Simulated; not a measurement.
# The cost of calculations on Si2H3S

Si2H3S has 6 atoms, and is taken here with a charge of +1 and with spin multiplicity 1. A run at the r²SCAN-D4/def2-SVP level (69 basis functions) needed 2.4 s, on 1 thread of an Intel Xeon at 2.5 GHz (Skylake/Cascade Lake). Every run below took under ten seconds.

Neighbour distances: Si–Si 2.19 Å, S–H 1.33 Å, Si–H 1.48 Å. No bond of normal length joins H2S and Si2H, which come within 2.78 Å. Single points, run with an electronic-structure code. Hardware for each run: 1 thread of an Intel Xeon at 2.5 GHz (Skylake/Cascade Lake).
- r²SCAN-D4 (def2-SVP, 69 functions; no search from other starts): 2.4 s; energy −978.19224 hartree
- HF (STO-3G, 30 functions): 0.55 s; energy −965.78389 hartree

No ratio is drawn from the two times, since the runs differ in settings.

The r²SCAN-D4/def2-SVP run was launched with `dft run input.yaml --threads 1 --pin off --max-ram 2610MiB --events-out events.jsonl --progress --plain --runs-dir runs`.

Each time is the wall time of a single run on a shared host, where other jobs can slow it. The times of the program are those of a development build of December 2026. Unless noted, its times include a search for a lower state from other starts. The results hold for the settings shown, and need not be converged.
